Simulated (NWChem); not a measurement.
How long does MP2 take for CH5FNSi?

CH5FNSi (SMILES CN[SiH-]F) has 9 atoms, and is taken here with a charge of −1 and with spin multiplicity 1. A run at the MP2/6-31G* level (70 basis functions) finished in 26 s in NWChem, on 1 thread of an Intel Xeon Platinum 8488C (Sapphire Rapids). Every run below took under a minute.

Neighbour distances include: Si–F 1.72 Å, Si–N 1.81 Å, C–N 1.41 Å, Si–H 1.52 Å. Single points with forces, computed with NWChem 7.3.0. Each one ran with 1 thread of an Intel Xeon Platinum 8488C (Sapphire Rapids).

Method  Basis                  Energy (hartree)  Correlation energy (hartree)  HOMO–LUMO gap (eV)  Wall time  Notes
HF      3-21G (50 functions)   −481.02454        –                             11.60               3.3 s
B3LYP   6-31G* (70 functions)  −485.23288        –                             4.76                32 s
MP2     6-31G* (70 functions)  −484.14074        −0.54756                      –                   26 s       8 frozen orbitals

No ratio to HF/3-21G is drawn for B3LYP/6-31G* or MP2/6-31G*, since the runs differ in settings. The highest filled level lies above zero in at least one run, where the extra charge is then held only by the finite basis.

The MP2/6-31G* run was launched with:
    nwchem struct.nw > struct.out

Times are wall-clock times, each measured once on a host shared with other jobs, which makes it rough. The results hold for the settings shown, and need not be converged.
